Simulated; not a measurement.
# Li: results and run times by method

The system is a crystal of composition Li. A run at the r²SCAN level (7 atoms, 12×12×12 k mesh) needed 3.3 min, on 1 thread of an Intel Xeon 6975P-C (Granite Rapids). Every run below took under five minutes.

Cell: 7 atoms, space group R-3, edges of 5.887 Å, angles of 59.5°, 20.39 Å³ per atom. Single points with forces, stress, bands on a path, DOS, Bader charges, populations and fields on a grid, run with an electronic-structure code. Settings: a 12×12×12 k mesh; no spin polarisation. Hardware for each run: 1 thread of an Intel Xeon 6975P-C (Granite Rapids).

| Method | Basis | Gap (eV) | Pressure (GPa) | Largest force (eV/Å) | Wall time |
| --- | --- | --- | --- | --- | --- |
| LDA | PAW, 420 eV | none | −0.8 | 0.004 | 3.9 min |
| PBE | PAW, 420 eV | none | 0.0 | 0.001 | 3.2 min |
| r²SCAN | PAW, 500 eV | none | 0.5 | 0.009 | 3.3 min |

No ratio to PBE is drawn for r²SCAN, since the runs differ in settings.

The r²SCAN run was launched with `dft run input.yaml --threads 1 --pin off --max-ram 2560MiB --backend cpu --events-out ev --progress --plain --runs-dir out`.

Times are wall-clock times, each measured once on a shared host, where other jobs can slow it. The times of the program are those of a development build of December 2026. The results hold for the settings shown, and need not be converged.
